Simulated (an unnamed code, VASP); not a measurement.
# The cost of calculations on PtH8O6

The system is a periodic cell of composition PtH8O6. A run at the r²SCAN level (30 atoms, 5×4×4 k mesh) needed 3.6 min in the unnamed code, on 1 thread of an Intel Xeon Platinum 8259CL (Cascade Lake).

Cell: 30 atoms, space group P1, edges of 5.561, 5.679 and 7.345 Å, angles of 89.2°, 85.1° and 81.4°, 7.62 Å³ per atom. Single points with forces, stress, populations and field gradients, run with the unnamed code. Settings: a 5×4×4 k mesh; no spin polarisation. Each run used 1 thread of an Intel Xeon Platinum 8259CL (Cascade Lake).

| Method | Basis | Gap (eV) | Pressure (GPa) | Largest force (eV/Å) | Wall time |
| --- | --- | --- | --- | --- | --- |
| PBE | PAW, 420 eV | 1.50 | −1.0 | 0.296 | 1.7 min |
| r²SCAN | PAW, 500 eV | 1.87 | −5.9 | 0.726 | 3.6 min |

The cell is the same as above. Single point with forces, stress and field gradients, run with VASP 6.6.1. Settings: plane waves to 580 eV with PAW (H, O, Pt); a 5×4×4 k mesh; no spin polarisation. r²SCAN result: gap 1.81 eV, pressure −5.5 GPa, largest force 0.590 eV/Å.

The forces show that the atoms are well away from equilibrium.

The r²SCAN (unnamed code) run was launched with `dft run input.yaml --threads 1 --pin off --max-ram 2560MiB --backend cpu --events-out ev --progress --plain --runs-dir out`.

Each time is the wall time of a single run on a shared host, where other jobs can slow it. The unnamed code was a development build of December 2026, and later builds may differ in speed. Gaps are read on the k mesh, which can miss the band edges. The results hold for the settings shown, and need not be converged.
